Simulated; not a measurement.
# Re3Hg at 2 levels of theory: results, times and hardware

The system is a crystal of composition Re3Hg. A run at the r²SCAN level (4 atoms, 12×12×4 k mesh) took 11 s, on 1 thread of an Intel Xeon 6975P-C (Granite Rapids). Every run below took under a minute.

Cell: 4 atoms, space group P-6m2, edges of 2.830, 2.830 and 9.360 Å, angles of 90°, 90° and 120°, 16.23 Å³ per atom. Single points with forces and stress, run with an electronic-structure code. Settings: a 12×12×4 k mesh; no spin polarisation. Hardware for each run: 1 thread of an Intel Xeon 6975P-C (Granite Rapids).

| Method | Basis | Gap (eV) | Pressure (GPa) | Largest force (eV/Å) | Wall time | Notes |
| --- | --- | --- | --- | --- | --- | --- |
| PBE | PAW, 420 eV | none | 0.0 | 0.000 | 36 s | also bands on a path, DOS, Bader charges and populations |
| r²SCAN | PAW, 500 eV | none | −5.3 | 0.154 | 11 s |  |

No cost ratio is given, since the runs differ in settings.

The r²SCAN run was launched with `dft run input.yaml --threads 1 --pin off --max-ram 2560MiB --backend cpu --events-out ev --progress --plain --runs-dir out`.

Each time is the wall time of a single run on a shared host, where other jobs can slow it. The times of the program are those of a development build of December 2026. Results belong to these settings; their convergence is not shown here.
